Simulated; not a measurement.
# How long does CCSD(T) take for H3SeS?

H3SeS (SMILES [SH2+][SeH]) has 5 atoms, and is taken here with a charge of +1 and with spin multiplicity 1. A run at the CCSD(T)/def2-TZVPP level (132 basis functions) needed 13 s, on 2 threads of an Arm Neoverse V1. Every run below took under a minute.

Neighbour distances: Se–S 2.21 Å, Se–H 1.47 Å, S–H 1.35 Å. Single points, run with an electronic-structure code. Settings: def2-TZVPP (132 functions). Each one ran with 2 threads of an Arm Neoverse V1.

| Method | Energy (hartree) | Correlation energy (hartree) | HOMO–LUMO gap (eV) | Wall time | Notes |
| --- | --- | --- | --- | --- | --- |
| PBE-D4 | −2800.72646 | – | – | 1.1 s |  |
| r²SCAN-D4 | −2801.21566 | – | – | 2.6 s |  |
| B3LYP-D4 | −2801.31646 | – | – | 1.6 s |  |
| PBE0-D4 | −2800.83401 | – | 5.32 | 1.6 s |  |
| ωB97M-V | −2801.08763 | – | – | 6.0 s |  |
| CCSD(T) | −2799.34620 | −0.49948 | – | 13 s | 14 frozen orbitals |

At the same numerical settings on the same kind of machine, r²SCAN-D4 took about 2.5 times as long as PBE-D4, ωB97M-V about 5.7 times and CCSD(T) about 12 times.

The CCSD(T) run was launched with `dft run in.yaml --threads 2 --pin off --events-out ev --progress --plain --max-ram 4352MiB`.

Each time is the wall time of a single run on a shared host, where other jobs can slow it. The program was a development build of December 2026, and later builds may differ in speed. Unless noted, its times include a search for a lower state from other starts. The results hold for the settings shown, and need not be converged.
